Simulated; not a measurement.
# C4H11BSi: results and run times by method

C4H11BSi (SMILES CB(C)C1C[SiH2]1) has 17 atoms, and is taken here as neutral and with spin multiplicity 1. A run at the CCSD(T)/def2-SVP level (143 basis functions) finished in 16 s, on 4 threads of an Arm Neoverse V2.

Neighbour distances include: Si–C 1.86 to 1.91 Å, C–C 1.54 Å, B–C 1.54 to 1.59 Å, Si–H 1.48 Å. Single points, computed with an electronic-structure code. Each run used 4 threads of an Arm Neoverse V2.

| Method | Basis | Energy (hartree) | Correlation energy (hartree) | Wall time | Notes |
| --- | --- | --- | --- | --- | --- |
| MP2 | def2-TZVPP (351 functions) | −472.46907 | −0.92327 | 6.3 s | 10 frozen orbitals |
| CCSD(T) | def2-SVP (143 functions) | −472.10711 | −0.85950 | 16 s | 10 frozen orbitals |

No cost ratio is given, since the runs differ in settings.

Another geometry was used too. Neighbour distances include: Si–C 1.87 to 1.92 Å, C–C 1.54 Å, B–C 1.53 to 1.59 Å, Si–H 1.45 Å. Single point, computed with an electronic-structure code. Settings: def2-SVP (143 functions); no search from other starts. r²SCAN-D4 took 1.6 s on 4 threads of an Arm Neoverse V2. Result: energy −473.00044 hartree.

The CCSD(T)/def2-SVP run was launched with `dft run input.yaml --threads 4 --pin off --max-ram 7830MiB --events-out events.jsonl --progress --plain --runs-dir runs`.

Times are wall-clock times, each measured once on a host shared with other jobs, which makes it rough. The times of the program are those of a development build of December 2026. Unless noted, its times include a search for a lower state from other starts. The results hold for the settings shown, and need not be converged.
